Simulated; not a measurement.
The cost of calculations on C18H18

C18H18 (SMILES C#CCCCCc1ccc(-c2ccccc2)cc1) has 36 atoms, and is taken here as neutral and with spin multiplicity 3, which need not be its ground state. A run at the PBE0-D4/def2-TZVP level (666 basis functions) took 22 s, on one NVIDIA H100 GPU and 2 threads of an AMD EPYC 7R13 (Zen 3). Every run below took under a minute.

Neighbour distances: C–C 1.22 to 1.54 Å, C–H 1.08 to 1.11 Å. Single points, run with an electronic-structure code. Settings: def2-TZVP (666 functions); unrestricted; no search from other starts; density fitting. Each one ran with one NVIDIA H100 GPU and 2 threads of an AMD EPYC 7R13 (Zen 3).

Method   Energy (hartree)  Wall time  Notes
PBE-D4   −695.93156        6.0 s      started from an earlier run
PBE0-D4  −695.99371        22 s

No cost ratio is given, since the runs differ in settings.

The PBE0-D4 run was launched with:
    dft run in.yaml --threads 2 --pin off --events-out ev --progress --plain --max-ram 32768MiB --backend cuda --devices 0, --max-vram 18GiB

Times are wall-clock times, each measured once on a host shared with other jobs, which makes it rough. Other jobs may have used the GPU too. The times of the program are those of a development build of December 2026. Results belong to these settings; their convergence is not shown here.
